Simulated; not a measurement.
Ni2Al3: results and run times by method

The system is a crystal of composition Ni2Al3. A run at the r²SCAN level (5 atoms, 14×14×14 k mesh) took 59 s, on 1 thread of an Arm Neoverse V2. Every run below took under five minutes.

Cell: 5 atoms, space group I4/mmm, edges of 7.483 Å, angles of 156.9°, 156.9° and 32.8°, 12.85 Å³ per atom. Single points with forces and stress, computed with an electronic-structure code. Settings: a 14×14×14 k mesh; no spin polarisation. Each one ran with 1 thread of an Arm Neoverse V2.

Method  Basis        Gap (eV)  Pressure (GPa)  Largest force (eV/Å)  Wall time  Notes
PBE     PAW, 420 eV  none      0.0             0.008                 2.1 min    also bands on a path, DOS, Bader charges, populations and fields on a grid
r²SCAN  PAW, 500 eV  none      −4.5            0.081                 59 s

No cost ratio is given, since the runs differ in settings.

The r²SCAN run was launched with:
    dft run input.yaml --threads 1 --pin off --max-ram 2560MiB --backend cpu --events-out ev --progress --plain --runs-dir out

Times are wall-clock times, each measured once on a shared host, where other jobs can slow it. The times of the program are those of a development build of December 2026. Results belong to these settings; their convergence is not shown here.
